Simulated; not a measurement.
Timings for Hg3Se4: PBE and PBE0

Hg3Se4 has 7 atoms, and is taken here with a charge of −1 and with spin multiplicity 2. A run at the PBE0-D4/def2-SVP level (224 basis functions) took 19 s, on 4 threads of an Arm Neoverse V2, building on an earlier run. Every run below took under a minute.

Neighbour distances: Hg–Se 2.45 to 2.56 Å. Single points, computed with an electronic-structure code. Settings: def2-SVP (224 functions); unrestricted; no search from other starts; core potential; started from an earlier run. Each one ran with 4 threads of an Arm Neoverse V2.

Method   Energy (hartree)  Wall time
PBE-D4   −10064.44314      9.5 s
PBE0-D4  −10064.62070      19 s

No cost ratio is given, because of a start from an earlier run.

The PBE0-D4 run was launched with:
    dft run in.yaml --threads 4 --pin off --events-out ev --progress --plain --max-ram 4787MiB

Each time is the wall time of a single run on a shared host, where other jobs can slow it. The times of the program are those of a development build of December 2026. Results belong to these settings; their convergence is not shown here.
